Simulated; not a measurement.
# Timings for C2H10SeSi2: r²SCAN, CCSD(T) and more

C2H10SeSi2 (SMILES CC[Se][SiH2][SiH3]) has 15 atoms, and is taken here as neutral and with spin multiplicity 1. A run at the CCSD(T)/def2-SVP level (146 basis functions) took 33 s, on 2 threads of an Intel Xeon at 2.7 GHz. Every run below took under a minute.

Neighbour distances include: Si–Se 2.28 Å, C–Se 1.97 Å, Si–Si 2.35 Å, C–C 1.51 Å. Single points, computed with an electronic-structure code. Each one ran with 2 threads of an Intel Xeon at 2.7 GHz.

| Method | Basis | Energy (hartree) | Correlation energy (hartree) | Wall time | Notes |
| --- | --- | --- | --- | --- | --- |
| MP2 | def2-TZVPP (334 functions) | −3060.22052 | −0.88627 | 16 s | 21 frozen orbitals |
| CCSD(T) | def2-SVP (146 functions) | −3059.57234 | −0.82847 | 33 s | 21 frozen orbitals |

No ratio is drawn from the two times, since the runs differ in settings.

Another geometry was used too. Neighbour distances include: Si–Se 2.29 Å, C–Se 1.98 Å, Si–Si 2.31 Å, C–C 1.51 Å. Single point, computed with an electronic-structure code. Settings: def2-SVP (146 functions); no search from other starts. r²SCAN-D4 took 2.8 s on 2 threads of an Intel Xeon at 2.7 GHz. Result: energy −3062.13468 hartree.

The CCSD(T)/def2-SVP run was launched with `dft run input.yaml --threads 2 --pin off --max-ram 5220MiB --events-out events.jsonl --progress --plain --runs-dir runs`.

Each time is the wall time of a single run on a host shared with other jobs, which makes it rough. The program was a development build of December 2026, and later builds may differ in speed. Unless noted, its times include a search for a lower state from other starts. The results hold for the settings shown, and need not be converged.
